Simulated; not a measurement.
# The cost of calculations on C5H8NOS

C5H8NOS (SMILES OCC[n+]1ccsc1) has 16 atoms, and is taken here with a charge of +1 and with spin multiplicity 1. A run at the CCSD(T)/def2-SVP level (156 basis functions) finished in 50 s, on 4 threads of an Arm Neoverse V1. Every run below took under a minute.

Neighbour distances include: C–S 1.70 to 1.73 Å, C–O 1.41 Å, C–N 1.34 to 1.48 Å, C–C 1.37 to 1.52 Å. Single points, run with an electronic-structure code. Each run used 4 threads of an Arm Neoverse V1.

| Method | Basis | Energy (hartree) | Correlation energy (hartree) | HOMO–LUMO gap (eV) | Wall time | Notes |
| --- | --- | --- | --- | --- | --- | --- |
| PBE0 | def2-SVPD (234 functions) | −722.41432 | – | 5.80 | 8.4 s | also forces |
| MP2 | def2-TZVPP (371 functions) | −722.15890 | −1.42331 | – | 13 s | 12 frozen orbitals |
| CCSD(T) | def2-SVP (156 functions) | −721.48184 | −1.25504 | – | 50 s | 12 frozen orbitals |

No ratio to PBE0/def2-SVPD is drawn for MP2/def2-TZVPP or CCSD(T)/def2-SVP, since the runs differ in settings.

Another geometry was used too. Neighbour distances include: C–S 1.69 to 1.72 Å, C–O 1.40 Å, C–N 1.32 to 1.44 Å, C–C 1.35 to 1.54 Å. Single point, computed with an electronic-structure code. Settings: def2-SVP (156 functions); no search from other starts. r²SCAN-D4 took 2.4 s on 4 threads of an Arm Neoverse V1. Result: energy −722.67843 hartree.

The CCSD(T)/def2-SVP run was launched with `dft run input.yaml --threads 4 --pin off --max-ram 7830MiB --events-out events.jsonl --progress --plain --runs-dir runs`.

Times are wall-clock times, each measured once on a host shared with other jobs, which makes it rough. The program was a development build of December 2026, and later builds may differ in speed. Unless noted, its times include a search for a lower state from other starts. Results belong to these settings; their convergence is not shown here.
